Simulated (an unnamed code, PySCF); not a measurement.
# The cost of calculations on C5H7BrSi

C5H7BrSi (SMILES CC1=CC=C[SiH]1Br) has 14 atoms, and is taken here as neutral and with spin multiplicity 1. A run at the CCSD(T)/def2-SVP level (155 basis functions) finished in 47 s in the unnamed code, on 4 threads of an Arm Neoverse V1.

Neighbour distances include: Si–Br 2.23 Å, Si–C 1.88 to 1.89 Å, C–C 1.34 to 1.49 Å, Si–H 1.45 Å. TDDFT calculations with polarisability and fields on a grid, computed with PySCF 2.14.0 (with in-house routines). Settings: density fitting. Hardware for each run: 1 thread of an Arm Neoverse V2.
- HCTH407 (6-31G*, 134 functions; 3 singlets and 5 triplets): lowest singlet excitation 3.60 eV, HOMO–LUMO gap 2.95 eV
- PBE0 (def2-SVPD, 221 functions; 6 singlets and 2 triplets): lowest singlet excitation 3.80 eV, HOMO–LUMO gap 4.77 eV

Another geometry was used too. Neighbour distances include: Si–Br 2.25 Å, Si–C 1.87 to 1.89 Å, C–C 1.35 to 1.49 Å, Si–H 1.49 Å. Single points, computed with the unnamed code. Each one ran with 4 threads of an Arm Neoverse V1.
- MP2 (def2-TZVPP, 343 functions; 19 frozen orbitals): 14 s; energy −3056.06276 hartree, correlation energy −1.19262 hartree
- CCSD(T) (def2-SVP, 155 functions; 19 frozen orbitals): 47 s; energy −3055.31659 hartree, correlation energy −1.07683 hartree

No cost ratio is given, since the runs differ in settings.

Neighbour distances include: Si–Br 2.23 Å, Si–C 1.88 to 1.89 Å, C–C 1.34 to 1.49 Å, Si–H 1.45 Å. Single point, run with the unnamed code. Settings: def2-SVP (155 functions); no search from other starts. r²SCAN-D4 took 2.4 s on 4 threads of an Arm Neoverse V1. Result: energy −3057.71477 hartree.

The CCSD(T)/def2-SVP run was launched with `dft run input.yaml --threads 4 --pin off --max-ram 7830MiB --events-out events.jsonl --progress --plain --runs-dir runs`.

Times are wall-clock times, each measured once on a host shared with other jobs, which makes it rough. The times of the unnamed code are those of a development build of December 2026. Unless noted, its times include a search for a lower state from other starts. The results hold for the settings shown, and need not be converged.
